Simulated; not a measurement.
# CH5GeO at 6 levels of theory: results, times and hardware

CH5GeO has 8 atoms, and is taken here with a charge of +1 and with spin multiplicity 1. A run at the CCSD(T)/def2-TZVPP level (180 basis functions) finished in 67 s, on 2 threads of an Arm Neoverse V1.

Neighbour distances include: Ge–O 2.01 Å, Ge–C 1.91 Å, C–O 1.48 Å, Ge–H 1.52 Å. Single points, computed with an electronic-structure code. Settings: def2-TZVPP (180 functions). Hardware for each run: 2 threads of an Arm Neoverse V1.
- PBE-D4: 2.2 s; energy −2192.62179 hartree
- r²SCAN-D4: 4.7 s; energy −2192.99793 hartree
- B3LYP-D4: 4.3 s; energy −2193.12520 hartree
- PBE0-D4: 3.6 s; energy −2192.68024 hartree, HOMO–LUMO gap 7.19 eV
- ωB97M-V: 11 s; energy −2192.90234 hartree
- CCSD(T) (11 frozen orbitals): 67 s; energy −2191.45696 hartree, correlation energy −0.69775 hartree

At the same numerical settings on the same kind of machine, r²SCAN-D4 took about 2.1 times as long as PBE-D4, ωB97M-V about 4.8 times and CCSD(T) about 30 times.

The CCSD(T) run was launched with `dft run in.yaml --threads 2 --pin off --events-out ev --progress --plain --max-ram 4352MiB`.

Times are wall-clock times, each measured once on a shared host, where other jobs can slow it. The times of the program are those of a development build of December 2026. Unless noted, its times include a search for a lower state from other starts. The results hold for the settings shown, and need not be converged.
